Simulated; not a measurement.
Timings for CH6BCl2NO: PBE and PBE0

CH6BCl2NO has 12 atoms, and is taken here as neutral and with spin multiplicity 1. A geometry optimisation at the PBE0-D4/6-31G* level (110 basis functions) finished in 47 s, on 4 threads of an Arm Neoverse N1. Every run below took under a minute.

Neighbour distances at the start include: B–Cl 1.75 to 1.76 Å, C–O 1.42 Å, B–O 1.41 Å, N–H 1.01 to 1.02 Å. No bond of normal length joins CH3BCl2O and NH3, which come within 2.27 Å. Geometry optimisation, computed with an electronic-structure code. Settings: 6-31G* (110 functions); unrestricted. PBE0-D4 took 47 s on 4 threads of an Arm Neoverse N1. Result: energy −1116.50365 hartree, dipole 2.83 D.

Neighbour distances at the start include: B–Cl 1.77 Å, C–O 1.43 Å, B–O 1.38 Å, N–H 1.03 to 1.04 Å. No bond of normal length joins CH3BCl2O and NH3, which come within 2.22 Å. Geometry optimisation, run with an electronic-structure code. Settings: 6-31G* (110 functions). PBE-D4 took 25 s on 4 threads of an Arm Neoverse V2. Result: energy −1116.43616 hartree, dipole 6.48 D.

The PBE0-D4 run was launched with:
    dft run input.yaml --threads 4 --pin off --max-ram 5120MiB --backend cpu --events-out ev --progress --plain --runs-dir out

Each time is the wall time of a single run on a shared host, where other jobs can slow it. The times of the program are those of a development build of December 2026. Unless noted, its times include a search for a lower state from other starts. Results belong to these settings; their convergence is not shown here.
